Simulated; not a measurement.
# CH4ClOSi at 4 levels of theory: results, times and hardware

CH4ClOSi has 8 atoms, and is taken here as neutral and with spin multiplicity 2. A run at the MP2/def2-SVP level (84 basis functions) finished in 1.7 s, on 1 thread of an Intel Xeon Platinum 8259CL (Cascade Lake). Every run below took under ten seconds.

Neighbour distances include: Si–Cl 2.09 Å, Si–O 1.66 Å, Si–C 1.87 Å, O–H 0.96 Å. Single points, run with an electronic-structure code. Settings: def2-SVP (84 functions); unrestricted. Hardware for each run: 1 thread of an Intel Xeon Platinum 8259CL (Cascade Lake).
- PBE: 3.3 s; energy −864.68688 hartree
- HF: 1.6 s; energy −863.23682 hartree
- B3LYP: 4.2 s; energy −865.19455 hartree
- MP2 (12 frozen orbitals): 1.7 s; energy −863.77741 hartree, correlation energy −0.54059 hartree

No ratio to PBE is drawn for B3LYP or MP2, because of different settings or searches for a lower state.

The MP2 run was launched with `dft run molecule.yaml --threads 1 --pin off --max-ram 3480MiB --events-out events.jsonl --progress --plain --runs-dir runs`.

Each time is the wall time of a single run on a host shared with other jobs, which makes it rough. The program was a development build of December 2026, and later builds may differ in speed. Unless noted, its times include a search for a lower state from other starts. The results hold for the settings shown, and need not be converged.
